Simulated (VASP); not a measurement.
# The cost of calculations on Rb2NaInF6

The system is a crystal of composition Rb2NaInF6. A run at the r²SCAN level (10 atoms, 5×5×5 k mesh) took 9.9 min in VASP, with 1 MPI rank on an AMD EPYC 9R14 (Zen 4).

Starting cell: 10 atoms, space group Fm-3m, edges of 6.296 Å, angles of 60°, 17.65 Å³ per atom. Relaxation of cell and atoms, run with VASP 6.6.1. Settings: plane waves to 600 eV with PAW (F, In_d, Na_pv, Rb_sv); a 5×5×5 k mesh; no spin polarisation. PBE took 13 min with 1 MPI rank on an Intel Xeon Platinum 8488C (Sapphire Rapids). Result: relaxed volume 17.29 Å³/atom, gap 5.25 eV.

Another cell: 10 atoms, space group Fm-3m, edges of 6.288 Å, angles of 60°, 17.58 Å³ per atom. Single point with forces and stress, run with VASP 6.6.1. Settings: plane waves to 660 eV with PAW (F, In_d, Na_pv, Rb_sv); a 5×5×5 k mesh; no spin polarisation. r²SCAN took 9.9 min with 1 MPI rank on an AMD EPYC 9R14 (Zen 4). Result: gap 6.42 eV, pressure 0.3 GPa, largest force 1.182 eV/Å.

The forces show that the atoms are well away from equilibrium. The time of r²SCAN includes a first step with PBE, which took 1.7 min.

Each step of the r²SCAN run was launched with `mpirun -np 1 vasp_std > vasp.out`.

Each time is the wall time of a single run on a host shared with other jobs, which makes it rough. Gaps are read on the k mesh, which can miss the band edges. The results hold for the settings shown, and need not be converged.
